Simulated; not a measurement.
# Timings for NaHf31O63: PBE and r²SCAN

The system is a supercell of composition NaHf31O63. A run at the r²SCAN level (95 atoms, 1×1×1 k mesh) took 12 s, on one NVIDIA H100 GPU and 4 threads of an AMD EPYC 7R13 (Zen 3). Every run below took under a minute.

Cell: 95 atoms, edges of 10.323, 10.425 and 10.705 Å, angles of 90°, 99.7° and 90°, 11.96 Å³ per atom. Single points with forces, run with an electronic-structure code. Settings: a 1×1×1 k mesh; spin-polarised; total moment held. Hardware for each run: one NVIDIA H100 GPU and 4 threads of an AMD EPYC 7R13 (Zen 3).

| Method | Basis | Gap (eV) | Largest force (eV/Å) | Net moment (μB) | Wall time | Notes |
| --- | --- | --- | --- | --- | --- | --- |
| PBE | PAW (an earlier set), 420 eV | 0.10 | 0.032 | 1.00 | 8.3 s | started from an earlier run |
| r²SCAN | PAW (an earlier set), 500 eV | 0.10 | 0.228 | 1.00 | 12 s |  |

No cost ratio is given, since the runs differ in settings.

Each time is the wall time of a single run on a host shared with other jobs, which makes it rough. Other jobs may have used the GPU too. The program was a development build of December 2026, and later builds may differ in speed. With spin, its times can include a search for a lower state. Gaps lie between the cell's highest filled and lowest empty level on the k mesh. The results hold for the settings shown, and need not be converged.
